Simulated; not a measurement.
# C3H11FSi3: results and run times by method

C3H11FSi3 (SMILES C[SiH]1[SiH2]CC[SiH]1F) has 18 atoms, and is taken here as neutral and with spin multiplicity 1. A run at the CCSD(T)/def2-SVP level (165 basis functions) finished in 44 s, on 4 threads of an Arm Neoverse V1. Every run below took under a minute.

Neighbour distances include: Si–Si 2.36 to 2.37 Å, Si–F 1.65 Å, Si–C 1.90 to 1.92 Å, C–C 1.55 Å. Single points, run with an electronic-structure code. Hardware for each run: 4 threads of an Arm Neoverse V1.
- MP2 (def2-TZVPP, 404 functions; 19 frozen orbitals): 15 s; energy −1087.57893 hartree, correlation energy −1.13707 hartree
- CCSD(T) (def2-SVP, 165 functions; 19 frozen orbitals): 44 s; energy −1086.89402 hartree, correlation energy −1.01951 hartree

No cost ratio is given, since the runs differ in settings.

Another geometry was used too. Neighbour distances include: Si–Si 2.32 to 2.34 Å, Si–F 1.63 Å, Si–C 1.91 to 1.92 Å, C–C 1.53 Å. Single point, computed with an electronic-structure code. Settings: def2-SVP (165 functions); no search from other starts. r²SCAN-D4 took 2.7 s on 4 threads of an Arm Neoverse V1. Result: energy −1088.69744 hartree.

The CCSD(T)/def2-SVP run was launched with `dft run input.yaml --threads 4 --pin off --max-ram 7830MiB --events-out events.jsonl --progress --plain --runs-dir runs`.

Times are wall-clock times, each measured once on a shared host, where other jobs can slow it. The program was a development build of December 2026, and later builds may differ in speed. Unless noted, its times include a search for a lower state from other starts. The results hold for the settings shown, and need not be converged.
